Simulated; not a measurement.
Si2H6Te: results and run times by method

Si2H6Te has 9 atoms, and is taken here with a charge of +1 and with spin multiplicity 2. A run at the PBE0-D4/def2-TZVP level (160 basis functions) needed 3.0 s, on 4 threads of an Intel Xeon Platinum 8259CL (Cascade Lake), building on an earlier run. Every run below took under ten seconds.

Neighbour distances: Si–Te 2.51 Å, Si–H 1.49 Å. Single points, run with an electronic-structure code. Settings: def2-TZVP (160 functions); unrestricted; no search from other starts; core potential; started from an earlier run. Each one ran with 4 threads of an Intel Xeon Platinum 8259CL (Cascade Lake).

Method     Energy (hartree)  Wall time
PBE-D4     −850.04034        2.1 s
r²SCAN-D4  −850.40221        3.8 s
PBE0-D4    −850.12005        3.0 s

No ratio to PBE-D4 is drawn for r²SCAN-D4 or PBE0-D4, because of a start from an earlier run.

The PBE0-D4 run was launched with:
    dft run in.yaml --threads 4 --pin off --events-out ev --progress --plain --max-ram 3916MiB

Each time is the wall time of a single run on a host shared with other jobs, which makes it rough. The program was a development build of December 2026, and later builds may differ in speed. The results hold for the settings shown, and need not be converged.
